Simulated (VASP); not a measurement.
How long does r²SCAN take for AcSb?

The system is a crystal of composition AcSb. A run at the r²SCAN level (2 atoms, 10×10×10 k mesh) finished in 12 min in VASP, with 1 MPI rank on an AMD EPYC (Zen 3).

Cell: 2 atoms, space group Fm-3m, edges of 4.812 Å, angles of 60°, 39.40 Å³ per atom. Single points, run with VASP 6.6.1. Settings: a 10×10×10 k mesh; no spin polarisation. Each one ran with 1 MPI rank on an AMD EPYC (Zen 3).

Method  Basis                 Gap (eV)  Pressure (GPa)  Wall time  Notes
PBE     PAW (Ac, Sb), 500 eV  none      −0.3            64 s       also fields on a grid
RPBE    PAW (Ac, Sb), 500 eV  none      0.9             62 s
r²SCAN  PAW (Ac, Sb), 800 eV  0.09      0.1             12 min

No ratio to PBE is drawn for r²SCAN, since the runs differ in settings. The time of r²SCAN includes a first step with PBE, which took 3.2 min.

Each step of the r²SCAN run was launched with:
    mpirun -np 1 vasp_std > vasp.out

Each time is the wall time of a single run on a shared host, where other jobs can slow it. Gaps are read on the k mesh, which can miss the band edges. Results belong to these settings; their convergence is not shown here.
